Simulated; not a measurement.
# What PBE and CCSD(T) cost for BGe2Si7NH14Cl2

BGe2Si7NH14Cl2 has 27 atoms, and is taken here as neutral and with spin multiplicity 1. A run at the CCSD(T)/def2-TZVP level (510 basis functions) needed 5.1 min, on one NVIDIA H100 GPU and 4 threads of an AMD EPYC 7R13 (Zen 3).

Neighbour distances include: Ge–Ge 2.46 Å, Ge–Si 2.39 to 2.40 Å, Ge–N 1.88 Å, Si–Si 2.35 to 2.36 Å. Single points, run with an electronic-structure code. Hardware for each run: one NVIDIA H100 GPU and 4 threads of an AMD EPYC 7R13 (Zen 3).

| Method | Basis | Energy (hartree) | Dipole (D) | Wall time | Notes |
| --- | --- | --- | --- | --- | --- |
| LDA | def2-TZVPP | −7171.09505 | 2.26 | 8.3 s | also forces |
| PBE-D4 | def2-TZVPP | −7187.14207 | 2.12 | 9.7 s | also forces |
| B97M-V | def2-TZVPP | −7187.74175 | 1.90 | 12 s | also forces |
| r²SCAN-D4 | def2-TZVPP | −7188.97062 | 2.22 | 8.5 s | also forces |
| B3LYP-D4 | def2-TZVPP | −7189.58790 | 2.22 | 18 s | also forces |
| PBE0-D4 | def2-TZVPP | −7187.53634 | 2.24 | 17 s | also forces |
| ωB97M-V | def2-TZVPP | −7188.78073 | 2.24 | 13 s | also forces |
| PBE-QIDH | def2-TZVPP | −7186.05804 | – | 15 s |  |
| MP2 | def2-TZVPP | −7181.93502 | – | 8.1 s |  |
| CCSD(T) | def2-TZVP (510 functions) | −7182.12560 | – | 5.1 min |  |

No ratio to PBE-D4/def2-TZVPP is drawn for the higher levels, because of different settings or a GPU on a shared host.

Times are wall-clock times, each measured once on a shared host, where other jobs can slow it. Other jobs may have used the GPU too. The program was a development build of December 2026, and later builds may differ in speed. Unless noted, its times include a search for a lower state from other starts. Results belong to these settings; their convergence is not shown here.
